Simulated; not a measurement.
The cost of calculations on Mg2H6O5

Mg2H6O5 has 13 atoms, and is taken here with a charge of +1 and with spin multiplicity 2. A run at the CCSD(T)/def2-SVP level (136 basis functions) finished in 4.0 min, on 4 threads of an Arm Neoverse V1, building on an earlier run. Every run below took under five minutes.

Neighbour distances: Mg–Mg 2.55 Å, Mg–O 1.81 to 2.11 Å, Mg–H 2.07 Å, O–H 0.96 to 1.04 Å. Single points, run with an electronic-structure code. Settings: unrestricted; no search from other starts. Each one ran with 4 threads of an Arm Neoverse V1.

Method   Basis                      Energy (hartree)  Correlation energy (hartree)  Wall time  Notes
PBE-D4   def2-TZVP (255 functions)  −779.38721        –                             10 s       started from an earlier run
PBE0-D4  def2-TZVP (255 functions)  −779.40082        –                             27 s
CCSD(T)  def2-SVP (136 functions)   −777.65733        −1.06298                      4.0 min    7 frozen orbitals; started from an earlier run

No ratio to PBE-D4/def2-TZVP is drawn for PBE0-D4/def2-TZVP or CCSD(T)/def2-SVP, since the runs differ in settings.

The CCSD(T)/def2-SVP run was launched with:
    dft run in.yaml --threads 4 --pin off --events-out ev --progress --plain --max-ram 4787MiB

Times are wall-clock times, each measured once on a host shared with other jobs, which makes it rough. The times of the program are those of a development build of December 2026. The results hold for the settings shown, and need not be converged.
